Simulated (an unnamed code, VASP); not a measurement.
# Cs2GeBr4 at 2 levels of theory: results, times and hardware

The system is a crystal of composition Cs2GeBr4. A relaxation of cell and atoms at the r²SCAN+rVV10 level (7 atoms, 4×4×6 k mesh) needed 93 s in the unnamed code, on 4 threads of an Arm Neoverse V1.

Starting cell: 7 atoms, space group Cmmm, edges of 8.726, 8.726 and 4.334 Å, angles of 90°, 90° and 103.3°, 45.89 Å³ per atom. Relaxation of cell and atoms, computed with the unnamed code. Settings: plane waves to 500 eV with PAW; a 4×4×6 k mesh; no spin polarisation. r²SCAN+rVV10 took 93 s on 4 threads of an Arm Neoverse V1. Result: relaxed volume 46.66 Å³/atom, gap 2.96 eV.

The cell is the same as at the start above. Single point with forces and stress, computed with VASP 6.6.1. Settings: plane waves to 500 eV with PAW (Br, Cs_sv, Ge_d); a 4×4×6 k mesh; no spin polarisation; PBEsol. Result: gap 2.57 eV, pressure 0.0 GPa, largest force 0.008 eV/Å.

The r²SCAN+rVV10 run was launched with `dft run input.yaml --threads 4 --pin off --max-ram 4608MiB --backend cpu --events-out ev --progress --plain --runs-dir out`.

Times are wall-clock times, each measured once on a host shared with other jobs, which makes it rough. The times of the unnamed code are those of a development build of December 2026. Gaps are read on the k mesh, which can miss the band edges. Results belong to these settings; their convergence is not shown here.
